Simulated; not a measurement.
# The cost of calculations on CH3GaOS

CH3GaOS (SMILES [OH][GaH][CH]=S) has 7 atoms, and is taken here as neutral and with spin multiplicity 1. A run at the CCSD(T)/def2-TZVPP level (194 basis functions) needed 82 s, on 2 threads of an Intel Xeon Platinum 8488C (Sapphire Rapids). Every run below took under five minutes.

Neighbour distances include: Ga–O 1.79 Å, Ga–C 1.97 Å, C–S 1.61 Å, Ga–H 1.56 Å. Single points, run with an electronic-structure code. Hardware for each run: 2 threads of an Intel Xeon Platinum 8488C (Sapphire Rapids).

| Method | Basis | Energy (hartree) | Correlation energy (hartree) | HOMO–LUMO gap (eV) | Dipole (D) | Wall time | Notes |
| --- | --- | --- | --- | --- | --- | --- | --- |
| BLYP-D4 | def2-TZVPP (194 functions) | −2438.29097 | – | 1.31 | – | 3.1 s |  |
| revPBE-D4 | def2-TZVPP (194 functions) | −2438.00218 | – | 1.32 | – | 2.8 s |  |
| B97M-V | def2-TZVPP (194 functions) | −2437.73943 | – | 1.68 | – | 8.0 s |  |
| r²SCAN-D4 | def2-TZVPP (194 functions) | −2438.13559 | – | 1.55 | 1.67 | 4.9 s | also forces |
| CAM-B3LYP-D4 | def2-TZVPP (194 functions) | −2438.32045 | – | 5.81 | – | 4.2 s |  |
| HSE06-D4 | def2-TZVPP (194 functions) | −2437.70096 | – | 2.58 | – | 4.6 s |  |
| PBE0-D4 | def2-TZVPP (194 functions) | −2437.71453 | – | 3.36 | – | 3.7 s |  |
| PBE-QIDH | def2-TZVPP (194 functions) | −2437.27125 | – | – | – | 8.5 s | 16 frozen orbitals |
| MP2 | def2-QZVPP (363 functions) | −2436.45625 | −1.08907 | – | – | 26 s | 16 frozen orbitals |
| RPA@PBE | def2-TZVPP (194 functions) | −2436.50291 | −1.26189 | – | – | 6.0 s | 16 frozen orbitals |
| CCSD(T) | def2-TZVPP (194 functions) | −2436.16430 | −0.85428 | – | – | 82 s | 16 frozen orbitals |

On like hardware and at like settings, PBE-QIDH/def2-TZVPP took about 2.8 times as long as BLYP-D4/def2-TZVPP, RPA@PBE/def2-TZVPP about 2.0 times and CCSD(T)/def2-TZVPP about 27 times. No ratio to BLYP-D4/def2-TZVPP is drawn for r²SCAN-D4/def2-TZVPP or MP2/def2-QZVPP, since the runs differ in settings.

The CCSD(T)/def2-TZVPP run was launched with `dft run in.yaml --threads 2 --pin off --events-out ev --progress --plain --max-ram 4352MiB`.

Times are wall-clock times, each measured once on a shared host, where other jobs can slow it. The times of the program are those of a development build of December 2026. Unless noted, its times include a search for a lower state from other starts. The results hold for the settings shown, and need not be converged.
